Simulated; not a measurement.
# Timings for C3Ti3: PBE, CCSD(T) and more

C3Ti3 has 6 atoms, and is taken here as neutral and with spin multiplicity 1. A run at the CCSD(T)/def2-SVP level (135 basis functions) finished in 2.9 min, on 4 threads of an Arm Neoverse V1, building on an earlier run. Every run below took under five minutes.

Neighbour distances: Ti–Ti 2.34 to 2.92 Å, Ti–C 1.79 to 2.14 Å, C–C 1.28 Å. Single points, run with an electronic-structure code. Settings: no search from other starts; started from an earlier run. Hardware for each run: 4 threads of an Arm Neoverse V1.
- PBE-D4 (def2-TZVP, 228 functions; also forces): 6.5 s; energy −2661.72206 hartree, HOMO–LUMO gap 0.30 eV, dipole 4.94 D
- r²SCAN-D4 (def2-TZVP, 228 functions): 16 s; energy −2662.32640 hartree, HOMO–LUMO gap 0.60 eV
- BHLYP-D4 (def2-TZVP, 228 functions): 30 s; energy −2662.21745 hartree, HOMO–LUMO gap 3.96 eV
- PBE0-D4 (def2-TZVP, 228 functions): 11 s; energy −2661.70463 hartree, HOMO–LUMO gap 2.29 eV
- PBE-QIDH (def2-TZVP, 228 functions; 18 frozen orbitals): 25 s; energy −2661.28853 hartree
- CCSD(T) (def2-SVP, 135 functions; 18 frozen orbitals): 2.9 min; energy −2659.40318 hartree, correlation energy −1.41679 hartree

No ratio to PBE-D4/def2-TZVP is drawn for the higher levels, since the runs differ in settings. The T1 diagnostic reaches 0.093, so coupled cluster is less dependable here than usual.

The CCSD(T)/def2-SVP run was launched with `dft run in.yaml --threads 4 --pin off --events-out ev --progress --plain --max-ram 4787MiB`.

Times are wall-clock times, each measured once on a shared host, where other jobs can slow it. The times of the program are those of a development build of December 2026. Results belong to these settings; their convergence is not shown here.
